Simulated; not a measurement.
# Sr4S5 at 3 levels of theory: results, times and hardware

Sr4S5 has 9 atoms, and is taken here as neutral and with spin multiplicity 3, which need not be its ground state. A run at the PBE0-D4/def2-TZVP level (317 basis functions) needed 75 s, on 4 threads of an Arm Neoverse V2. Every run below took under five minutes.

Neighbour distances: Sr–Sr 3.74 to 3.97 Å, Sr–S 2.76 to 3.03 Å, S–S 2.16 Å. Single points, computed with an electronic-structure code. Settings: def2-TZVP (317 functions); unrestricted; no search from other starts; core potential. Hardware for each run: 4 threads of an Arm Neoverse V2.

| Method | Energy (hartree) | Wall time | Notes |
| --- | --- | --- | --- |
| PBE-D4 | −2113.53606 | 47 s | started from an earlier run |
| r²SCAN-D4 | −2114.31036 | 2.0 min | started from an earlier run |
| PBE0-D4 | −2113.66320 | 75 s |  |

No ratio to PBE-D4 is drawn for r²SCAN-D4 or PBE0-D4, because of different settings or a start from an earlier run.

The PBE0-D4 run was launched with `dft run in.yaml --threads 4 --pin off --events-out ev --progress --plain --max-ram 4787MiB`.

Each time is the wall time of a single run on a host shared with other jobs, which makes it rough. The program was a development build of December 2026, and later builds may differ in speed. The results hold for the settings shown, and need not be converged.
